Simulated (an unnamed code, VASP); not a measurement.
The cost of calculations on AgTlTe2

The system is a crystal of composition AgTlTe2. A run at the HSE06 level (4 atoms, 4×4×2 k mesh) needed 20 min in VASP, with 1 MPI rank on an Intel Xeon.

Cell: 4 atoms, space group P-4m2, edges of 4.666, 4.666 and 6.490 Å, angles of 90°, 35.32 Å³ per atom. Single points with forces and stress, computed with VASP 6.6.1. Settings: no spin polarisation.

Method  Basis                       k mesh  Gap (eV)  Pressure (GPa)  Largest force (eV/Å)  Wall time  Hardware                            Notes
PBE     PAW (Ag, Te, Tl_d), 520 eV  6×6×4   none      1.1             0.119                 81 s       1 MPI rank, AMD EPYC 7R13 (Zen 3)
r²SCAN  PAW (Ag, Te, Tl_d), 520 eV  6×6×4   none      −0.1            0.018                 5.6 min    1 MPI rank, AMD EPYC 7R13 (Zen 3)
HSE06   PAW (Ag, Te, Tl_d), 400 eV  4×4×2   none      −0.3            0.153                 20 min     1 MPI rank, Intel Xeon
PBE0    PAW (Ag, Te, Tl_d), 400 eV  4×4×4   none      −0.5            0.182                 24 min     4 MPI ranks, AMD EPYC 9R14 (Zen 4)  also fields on a grid

No ratio to PBE is drawn for r²SCAN, HSE06 or PBE0, because of different hardware or settings or possibly different loads on the hosts. The times of r²SCAN, HSE06 and PBE0 include a first step with PBE, which took 82 s, 24 s and 10 s.

The cell is the same as above. Single points with forces and stress, computed with the unnamed code. Settings: no spin polarisation.

Method  Basis        k mesh  Gap (eV)  Pressure (GPa)  Largest force (eV/Å)
PBE     PAW, 420 eV  4×4×4   none      1.2             0.119
r²SCAN  PAW, 500 eV  4×4×4   none      0.1             0.013
HSE06   PAW, 420 eV  4×4×2   none      0.0             0.190

No ratio to PBE is drawn for r²SCAN or HSE06, since the runs differ in hardware or settings.

Starting cell: 4 atoms, space group P-4m2, edges of 4.719, 4.719 and 6.542 Å, angles of 90°, 36.43 Å³ per atom. Relaxation of cell and atoms, run with VASP 6.6.1. Settings: plane waves to 550 eV with PAW (Ag, Te, Tl_d); a 6×6×4 k mesh; no spin polarisation. r²SCAN took 23 min with 1 MPI rank on an Intel Xeon. Result: relaxed volume 35.24 Å³/atom, no gap.

The time of r²SCAN includes a first relaxation with PBE, which took 74 s.

Each step of the HSE06 (VASP) run was launched with:
    mpirun -np 1 vasp_std > vasp.out

Times are wall-clock times, each measured once on a shared host, where other jobs can slow it. The 4×4×2 mesh is coarse, and a denser one would cost more. The results hold for the settings shown, and need not be converged.
